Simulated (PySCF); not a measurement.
# C5H10O2S at 2 levels of theory: results, times and hardware

C5H10O2S (SMILES C=CCS(=O)(=O)CC) has 18 atoms, and is taken here as neutral and with spin multiplicity 1. An NMR calculation at the PBE0/pcSseg-1 level (193 basis functions) took 32 s in PySCF, on 1 thread of an Arm Neoverse V1. Every run below took under a minute.

Neighbour distances: S–O 1.44 Å, C–S 1.83 to 1.85 Å, C–C 1.32 to 1.51 Å, C–H 1.08 to 1.09 Å. NMR calculations with field gradients, run with PySCF 2.14.0 (with in-house routines). Settings: pcSseg-1 (193 functions); density fitting. Hardware for each run: 1 thread of an Arm Neoverse V1.

| Method | Mean C shielding (ppm) | Mean H shielding (ppm) | HOMO–LUMO gap (eV) | Wall time | Notes |
| --- | --- | --- | --- | --- | --- |
| revPBE | 105.4 | 28.32 | 4.86 | 58 s | also a triplet excitation and fields on a grid |
| PBE0 | 108.1 | 28.11 | 7.16 | 32 s | continuum solvent, chloroform |

No cost ratio is given, since the runs differ in settings.

Each time is the wall time of a single run on a shared host, where other jobs can slow it. Results belong to these settings; their convergence is not shown here.
